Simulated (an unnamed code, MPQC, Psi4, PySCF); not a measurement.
# Timings for BH5O: PBE, CCSD and more

BH5O has 7 atoms, and is taken here as neutral and with spin multiplicity 1.

Neighbour distances: B–O 1.70 Å, O–H 0.96 Å, B–H 1.18 to 1.19 Å. Single points, computed with the unnamed code. Settings: STO-3G (15 functions). Each run used 1 thread of an Arm Neoverse V2.

| Method | Energy (hartree) | Correlation energy (hartree) | Wall time | Notes |
| --- | --- | --- | --- | --- |
| PBE | −101.54355 | – | 0.80 s |  |
| revPBE | −101.65538 | – | 0.80 s |  |
| r²SCAN | −101.63474 | – | 1.7 s |  |
| HF | −101.09390 | – | 0.06 s |  |
| B3LYP | −101.69192 | – | 0.84 s |  |
| PBE0 | −101.57374 | – | 0.80 s |  |
| ωB97M-V | −101.66086 | – | 14 s |  |
| B2PLYP | −101.51891 | – | 1.2 s | 2 frozen orbitals |
| MP2 | −101.18009 | −0.08619 | 0.06 s | 2 frozen orbitals |
| RPA@PBE | −101.27731 | −0.18995 | 1.2 s | 2 frozen orbitals |
| CCSD(T) | −101.20994 | −0.11603 | 0.10 s | 2 frozen orbitals |
| CCSDT | −101.21020 | −0.11629 | 0.18 s | 2 frozen orbitals |
| CCSDT(Q) | −101.21015 | −0.11624 | 0.20 s | 2 frozen orbitals |
| CCSDTQ | −101.21013 | −0.11623 | 3.3 s | 2 frozen orbitals |
| full CI | −101.21013 | – | 9.6 s | 2 frozen orbitals |

At the same numerical settings on the same kind of machine, RPA@PBE took about 0.09 times as long as ωB97M-V, and full CI about 0.70 times. A ratio under one can come from fewer iterations or a quieter host. No ratio to ωB97M-V is drawn for the other higher levels, because of different settings or a very short run. CCSDTQ lies 0.19 millihartree below CCSD(T).

The geometry is the same as above. Single points, run with PySCF 2.14.0. Settings: STO-3G (15 functions). Hardware for each run: 1 thread of an Arm Neoverse V1.

| Method | Energy (hartree) | Correlation energy (hartree) | HOMO–LUMO gap (eV) | Dipole (D) | Notes |
| --- | --- | --- | --- | --- | --- |
| PBE | −101.54355 | – | 8.90 | 4.82 |  |
| r²SCAN | −101.63475 | – | 9.97 | 4.79 |  |
| B3LYP | −101.69192 | – | 11.59 | 4.76 |  |
| B2PLYP | −101.51891 | – | – | – | 2 frozen orbitals |
| MP2 | −101.18009 | −0.08619 | – | – | 2 frozen orbitals |
| CISD | −101.20395 | −0.11004 | – | – | 2 frozen orbitals |
| CCSD(T) | −101.20994 | −0.11603 | – | – | 2 frozen orbitals |
| CCSDTQ | −101.21013 | −0.11623 | – | – | 2 frozen orbitals |

CCSDTQ lies 0.19 millihartree below CCSD(T).

The geometry is the same as above. Single points, computed with Psi4 1.11.

| Method | Basis | Energy (hartree) | Correlation energy (hartree) | HOMO–LUMO gap (eV) | Dipole (D) | Hardware | Notes |
| --- | --- | --- | --- | --- | --- | --- | --- |
| BLYP | 6-31G (28 functions) | −102.96647 | – | 5.67 | 4.53 | 1 thread, AMD EPYC 7B13 (Zen 3) | also forces |
| HF | aug-cc-pVDZ (91 functions) | −102.43727 | – | 12.36 | 4.13 | 1 thread, Intel Xeon Platinum 8259CL (Cascade Lake) | also forces |
| PBE0 | def2-SVP (53 functions) | −102.84758 | – | 8.32 | 4.42 | 1 thread, Intel Xeon Platinum 8259CL (Cascade Lake) |  |
| MP2 | aug-cc-pVDZ (91 functions) | −102.76584 | −0.32857 | – | – | 1 thread, Intel Xeon Platinum 8259CL (Cascade Lake) | 2 frozen orbitals |
| MP3 | aug-cc-pVDZ (91 functions) | −102.78927 | −0.35201 | – | – | 1 thread, AMD EPYC 9R45 (Zen 5) | 2 frozen orbitals |
| CCSD | aug-cc-pVDZ (91 functions) | −102.79531 | −0.35804 | – | – | 1 thread, Intel Xeon Platinum 8259CL (Cascade Lake) | 2 frozen orbitals |

MP2/aug-cc-pVDZ gives 92 % of the correlation energy of CCSD/aug-cc-pVDZ.

The geometry is the same as above. Single points with forces, computed with MPQC 2.3.1. Settings: started from an earlier run. Hardware for each run: 1 thread of an Arm Neoverse V2.

| Method | Basis | Energy (hartree) | Correlation energy (hartree) | HOMO–LUMO gap (eV) | Notes |
| --- | --- | --- | --- | --- | --- |
| BLYP | 6-31G (28 functions) | −102.96647 | – | 5.67 |  |
| HF | def2-SVP (53 functions) | −102.34517 | – | 15.28 |  |
| PBE0 | def2-SVP (53 functions) | −102.84758 | – | 8.32 |  |
| MP2 | 6-31G (28 functions) | −102.56641 | −0.19337 | – | 2 frozen orbitals |

No ratio to BLYP/6-31G is drawn for PBE0/def2-SVP or MP2/6-31G, since the runs differ in settings.

The CCSD/aug-cc-pVDZ run was launched with `psi4 calc.in calc.out -n 1`.

Each time is the wall time of a single run on a shared host, where other jobs can slow it. The times of the unnamed code are those of a development build of December 2026. Unless noted, its times include a search for a lower state from other starts. Results belong to these settings; their convergence is not shown here.
